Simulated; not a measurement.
# AlN2H9O at 12 levels of theory: results, times and hardware

AlN2H9O has 13 atoms, and is taken here as neutral and with spin multiplicity 1. A run at the CCSD(T)/def2-TZVPP level (261 basis functions) needed 1.7 min, on 4 threads of an Intel Xeon Platinum 8488C (Sapphire Rapids). Every run below took under five minutes.

Neighbour distances include: Al–O 1.93 Å, Al–N 1.85 Å, Al–H 1.60 to 1.61 Å, O–H 0.96 to 1.06 Å. No bond of normal length joins AlNH6O and NH3, which come within 1.52 Å. The geometry need not be a minimum. Single points, computed with an electronic-structure code. Each run used 4 threads of an Intel Xeon Platinum 8488C (Sapphire Rapids).

| Method | Basis | Energy (hartree) | Correlation energy (hartree) | HOMO–LUMO gap (eV) | Wall time | Notes |
| --- | --- | --- | --- | --- | --- | --- |
| BLYP-D4 | def2-TZVPP (261 functions) | −432.69404 | – | – | 2.3 s |  |
| PBE-D4 | def2-TZVPP (261 functions) | −432.38009 | – | – | 2.5 s |  |
| B97M-V | def2-TZVPP (261 functions) | −432.64133 | – | – | 6.5 s |  |
| r²SCAN-D4 | def2-TZVPP (261 functions) | −432.61194 | – | – | 3.0 s |  |
| HF | STO-3G (33 functions) | −425.59448 | – | – | 0.15 s |  |
| B3LYP-D4 | def2-TZVPP (261 functions) | −432.78784 | – | – | 2.4 s |  |
| PBE0-D4 | def2-TZVPP (261 functions) | −432.41418 | – | 7.22 | 3.5 s |  |
| ωB97M-V | def2-TZVPP (261 functions) | −432.63265 | – | – | 6.5 s |  |
| PBE-QIDH | def2-TZVPP (261 functions) | −432.30065 | – | – | 6.0 s | 8 frozen orbitals |
| MP2 | def2-QZVPP (511 functions) | −431.97236 | −0.88212 | – | 21 s | 8 frozen orbitals |
| RPA@PBE | def2-TZVPP (261 functions) | −432.37264 | −1.34691 | – | 7.0 s | 8 frozen orbitals |
| CCSD(T) | def2-TZVPP (261 functions) | −431.96232 | −0.88884 | – | 1.7 min | 8 frozen orbitals |

At the same numerical settings on the same kind of machine, PBE-QIDH/def2-TZVPP took about 2.4 times as long as PBE-D4/def2-TZVPP, RPA@PBE/def2-TZVPP about 2.9 times and CCSD(T)/def2-TZVPP about 42 times. No ratio to PBE-D4/def2-TZVPP is drawn for MP2/def2-QZVPP, since the runs differ in settings.

The CCSD(T)/def2-TZVPP run was launched with `dft run in.yaml --threads 4 --pin off --events-out ev --progress --plain --max-ram 9574MiB`.

Times are wall-clock times, each measured once on a host shared with other jobs, which makes it rough. The program was a development build of December 2026, and later builds may differ in speed. Unless noted, its times include a search for a lower state from other starts. Results belong to these settings; their convergence is not shown here.
